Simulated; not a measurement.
# How long does r²SCAN take for SrRh3?

The system is a periodic cell of composition SrRh3. A run at the r²SCAN level (4 atoms, 10×10×8 k mesh) finished in 4.2 min, on 1 thread of an Intel Xeon Platinum 8488C (Sapphire Rapids). Every run below took under five minutes.

Cell: 4 atoms, edges of 4.429, 4.429 and 5.880 Å, angles of 112.2°, 112.2° and 60°, 22.48 Å³ per atom. Single points with forces, stress and populations, computed with an electronic-structure code. Settings: a 10×10×8 k mesh; spin-polarised. Hardware for each run: 1 thread of an Intel Xeon Platinum 8488C (Sapphire Rapids).
- PBE (plane waves to 420 eV with PAW; also bands on a path, DOS, Bader charges and fields on a grid): 3.9 min; no gap, pressure 0.0 GPa, largest force 0.001 eV/Å, net moment 1.68 μB
- r²SCAN (plane waves to 500 eV with PAW): 4.2 min; no gap, pressure −2.3 GPa, largest force 0.153 eV/Å, net moment 2.05 μB

No ratio is drawn from the two times, since the runs differ in settings.

The r²SCAN run was launched with `dft run input.yaml --threads 1 --pin off --max-ram 2560MiB --backend cpu --events-out ev --progress --plain --runs-dir out`.

Each time is the wall time of a single run on a host shared with other jobs, which makes it rough. The program was a development build of December 2026, and later builds may differ in speed. With spin, its times can include a search for a lower state. Some runs may not have reached the lowest state. The results hold for the settings shown, and need not be converged.
